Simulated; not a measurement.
How long does CCSD(T) take for C2H6Cl2SSi2?

C2H6Cl2SSi2 (SMILES C=C[SiH2]S[SiH](Cl)Cl) has 13 atoms, and is taken here as neutral and with spin multiplicity 1. A run at the CCSD(T)/def2-TZVPP level (356 basis functions) took 6.5 s, on one NVIDIA H100 GPU and 2 threads of an AMD EPYC 7R13 (Zen 3). Every run below took under ten seconds.

Neighbour distances include: Si–Cl 2.04 to 2.05 Å, Si–S 2.10 to 2.16 Å, Si–C 1.85 Å, C–C 1.33 Å. Single points, run with an electronic-structure code. Each one ran with one NVIDIA H100 GPU and 2 threads of an AMD EPYC 7R13 (Zen 3).

Method     Basis                       Energy (hartree)  Correlation energy (hartree)  HOMO–LUMO gap (eV)  Dipole (D)  Wall time  Notes
PBE-D4     def2-TZVPP (356 functions)  −1976.69379       –                             4.66                1.18        3.4 s      also forces
r²SCAN-D4  def2-TZVPP (356 functions)  −1977.45490       –                             5.13                1.22        4.2 s      also forces
B3LYP-D4   def2-TZVPP (356 functions)  −1977.75204       –                             6.38                1.17        4.1 s      also forces
PBE0-D4    def2-TZVPP (356 functions)  −1976.86892       –                             6.83                –           3.5 s
ωB97X-V    def2-TZVPP (356 functions)  −1977.32767       –                             11.33               –           5.5 s
B2PLYP     def2-TZVPP (356 functions)  −1976.93383       –                             –                   –           3.3 s      27 frozen orbitals
MP2        def2-QZVPP (644 functions)  −1975.13510       −1.21089                      –                   –           3.9 s      27 frozen orbitals
CCSD(T)    def2-TZVPP (356 functions)  −1975.11916       −1.25276                      –                   –           6.5 s      27 frozen orbitals

No ratio to PBE-D4/def2-TZVPP is drawn for the higher levels, because of different settings or a GPU on a shared host.

The CCSD(T)/def2-TZVPP run was launched with:
    dft run in.yaml --threads 2 --pin off --events-out ev --progress --plain --max-ram 32768MiB --backend cuda --devices 0, --max-vram 18GiB

Times are wall-clock times, each measured once on a host shared with other jobs, which makes it rough. Other jobs may have used the GPU too. The program was a development build of December 2026, and later builds may differ in speed. Unless noted, its times include a search for a lower state from other starts. Results belong to these settings; their convergence is not shown here.
